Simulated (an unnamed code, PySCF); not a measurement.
Timings for C4H3NO3: r²SCAN, PBE0 and more

C4H3NO3 (SMILES O=C(O)c1ccon1) has 11 atoms, and is taken here as neutral and with spin multiplicity 1. A TDDFT calculation at the PBE0/def2-SVPD level (193 basis functions) finished in PySCF.

Neighbour distances include: N–O 1.34 Å, C–O 1.20 to 1.34 Å, C–N 1.31 Å, C–C 1.36 to 1.48 Å. Single points, run with the unnamed code. Each run used 2 threads of an Intel Xeon at 2.7 GHz.

Method     Basis                     Energy (hartree)  Wall time  Notes
r²SCAN-D4  def2-SVP (127 functions)  −434.06186        2.2 s      no search from other starts
HF         STO-3G (43 functions)     −426.56902        0.39 s

No ratio is drawn from the two times, since the runs differ in settings.

Neighbour distances include: N–O 1.34 Å, C–O 1.20 to 1.34 Å, C–N 1.31 Å, C–C 1.36 to 1.48 Å. TDDFT calculation with polarisability, computed with PySCF 2.14.0 (with in-house routines). Settings: def2-SVPD (193 functions); density fitting; PBE0 (6 singlets and 2 triplets). Result: lowest singlet excitation 5.10 eV, HOMO–LUMO gap 6.57 eV.

The r²SCAN-D4/def2-SVP run was launched with:
    dft run input.yaml --threads 2 --pin off --max-ram 4350MiB --events-out events.jsonl --progress --plain --runs-dir runs

Each time is the wall time of a single run on a shared host, where other jobs can slow it. The unnamed code was a development build of December 2026, and later builds may differ in speed. Unless noted, its times include a search for a lower state from other starts. The results hold for the settings shown, and need not be converged.
